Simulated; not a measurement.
Timings for LaVO3: PBE and r²SCAN

The system is a periodic cell of composition LaVO3. A run at the r²SCAN level (20 atoms, 5×6×6 k mesh) finished in 12 min, on 4 threads of an Intel Xeon Platinum 8259CL (Cascade Lake).

Cell: 20 atoms, edges of 7.707, 5.571 and 5.624 Å, angles of 90°, 90.2° and 90°, 12.07 Å³ per atom. Single points with forces, stress, populations and field gradients, run with an electronic-structure code. Settings: a 5×6×6 k mesh; spin-polarised. Each run used 4 threads of an Intel Xeon Platinum 8259CL (Cascade Lake).

Method  Basis        Gap (eV)  Pressure (GPa)  Largest force (eV/Å)  Net moment (μB)  Wall time
PBE     PAW, 420 eV  0.04      1.2             0.389                 0.00             4.5 min
r²SCAN  PAW, 500 eV  0.21      0.4             0.064                 8.00             12 min

No cost ratio is given, since the runs differ in settings.

The r²SCAN run was launched with:
    dft run input.yaml --threads 4 --pin off --max-ram 8192MiB --backend cpu --events-out ev --progress --plain --runs-dir out

Each time is the wall time of a single run on a host shared with other jobs, which makes it rough. The times of the program are those of a development build of December 2026. With spin, its times can include a search for a lower state. Gaps are read on the k mesh, which can miss the band edges. Some runs may not have reached the lowest state. Results belong to these settings; their convergence is not shown here.
